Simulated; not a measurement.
# How long does PBE0 take for W2H3?

W2H3 has 5 atoms, and is taken here with a charge of +1 and with spin multiplicity 1. A run at the PBE0-D4/def2-TZVP level (98 basis functions) needed 1.6 s, on 4 threads of an Arm Neoverse V2. Every run below took under ten seconds.

Neighbour distances: W–W 2.18 Å, W–H 1.71 to 1.72 Å. Single points, run with an electronic-structure code. Settings: def2-TZVP (98 functions); core potential. Each one ran with 4 threads of an Arm Neoverse V2.
- PBE-D4 (no search from other starts; started from an earlier run): 0.85 s; energy −135.65234 hartree, HOMO–LUMO gap 0.46 eV
- r²SCAN-D4 (no search from other starts; started from an earlier run): 2.2 s; energy −135.61979 hartree, HOMO–LUMO gap 0.91 eV
- PBE0-D4: 1.6 s; energy −135.51957 hartree, HOMO–LUMO gap 2.44 eV

No ratio to PBE-D4 is drawn for r²SCAN-D4 or PBE0-D4, because of different settings or a start from an earlier run.

The PBE0-D4 run was launched with `dft run in.yaml --threads 4 --pin off --events-out ev --progress --plain --max-ram 3916MiB`.

Each time is the wall time of a single run on a shared host, where other jobs can slow it. The program was a development build of December 2026, and later builds may differ in speed. Unless noted, its times include a search for a lower state from other starts. Results belong to these settings; their convergence is not shown here.
